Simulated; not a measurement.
Timings for C3H12Cl6In3N3: PBE, PBE0 and more

C3H12Cl6In3N3 has 27 atoms, and is taken here with a charge of +1 and with spin multiplicity 2. A run at the PBE0-D4/def2-TZVP level (630 basis functions) took 19 s, on one NVIDIA H100 GPU and 2 threads of an AMD EPYC 7R13 (Zen 3). Every run below took under a minute.

Neighbour distances include: In–Cl 2.37 to 2.38 Å, In–N 2.20 to 2.22 Å, C–N 1.49 Å, N–H 1.03 Å. Single points, computed with an electronic-structure code. Settings: def2-TZVP (630 functions); unrestricted; no search from other starts; density fitting; core potential. Each run used one NVIDIA H100 GPU and 2 threads of an AMD EPYC 7R13 (Zen 3).

Method   Energy (hartree)  Wall time  Notes
PBE-D4   −3616.25570       21 s       started from an earlier run
PBE0-D4  −3616.47136       19 s
ωB97M-V  −3617.25571       41 s       started from an earlier run

No ratio to PBE-D4 is drawn for PBE0-D4 or ωB97M-V, because of different settings or a start from an earlier run.

The PBE0-D4 run was launched with:
    dft run in.yaml --threads 2 --pin off --events-out ev --progress --plain --max-ram 22528MiB --backend cuda --devices 0, --max-vram 18GiB

Times are wall-clock times, each measured once on a host shared with other jobs, which makes it rough. Other jobs may have used the GPU too. The times of the program are those of a development build of December 2026. The results hold for the settings shown, and need not be converged.
